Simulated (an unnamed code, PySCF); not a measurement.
# How long does PBE0 take for C2H12NPSi2?

C2H12NPSi2 (SMILES CN([SiH3])C[SiH2]P) has 18 atoms, and is taken here as neutral and with spin multiplicity 1. An NMR calculation at the PBE0/pcSseg-1 level (183 basis functions) took 98 s in PySCF, on 1 thread of an Intel Xeon at 2.5 GHz.

Neighbour distances include: Si–P 2.24 Å, Si–N 1.72 Å, Si–C 1.92 Å, C–N 1.44 Å. Single points, computed with the unnamed code. Hardware for each run: 4 threads of an Arm Neoverse V2.

| Method | Basis | Energy (hartree) | Notes |
| --- | --- | --- | --- |
| r²SCAN-D4 | def2-SVP (156 functions) | −1057.96196 | no search from other starts |
| HF | STO-3G (54 functions) | −1043.68532 |  |

Another geometry was used too. Neighbour distances include: Si–P 2.24 Å, Si–N 1.72 Å, Si–C 1.92 Å, C–N 1.44 to 1.45 Å. NMR calculation with field gradients, computed with PySCF 2.14.0 (with in-house routines). Settings: pcSseg-1 (183 functions); density fitting. PBE0 took 98 s on 1 thread of an Intel Xeon at 2.5 GHz. Result: mean C shielding 146.8 ppm, mean H shielding 28.56 ppm, HOMO–LUMO gap 6.60 eV.

The r²SCAN-D4/def2-SVP run was launched with `dft run input.yaml --threads 4 --pin off --max-ram 7830MiB --events-out events.jsonl --progress --plain --runs-dir runs`.

Each time is the wall time of a single run on a host shared with other jobs, which makes it rough. Results belong to these settings; their convergence is not shown here.
